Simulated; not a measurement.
# The cost of calculations on Zr2W5B

The system is a crystal of composition Zr2W5B. A run at the r²SCAN level (8 atoms, 14×14×14 k mesh) needed 88 s, on 1 thread of an AMD EPYC 9R45 (Zen 5). Every run below took under five minutes.

Cell: 8 atoms, space group I4/mmm, edges of 13.500 Å, angles of 166.5°, 166.5° and 19.1°, 16.65 Å³ per atom. Single points with forces and stress, run with an electronic-structure code. Settings: a 14×14×14 k mesh; no spin polarisation. Each one ran with 1 thread of an AMD EPYC 9R45 (Zen 5).

| Method | Basis | Gap (eV) | Pressure (GPa) | Largest force (eV/Å) | Wall time | Notes |
| --- | --- | --- | --- | --- | --- | --- |
| PBE | PAW, 420 eV | none | 0.0 | 0.005 | 3.6 min | also bands on a path, DOS, Bader charges, populations and fields on a grid |
| r²SCAN | PAW, 500 eV | none | −2.5 | 0.176 | 88 s |  |

No cost ratio is given, since the runs differ in settings.

The r²SCAN run was launched with `dft run input.yaml --threads 1 --pin off --max-ram 2560MiB --backend cpu --events-out ev --progress --plain --runs-dir out`.

Each time is the wall time of a single run on a shared host, where other jobs can slow it. The times of the program are those of a development build of December 2026. Results belong to these settings; their convergence is not shown here.
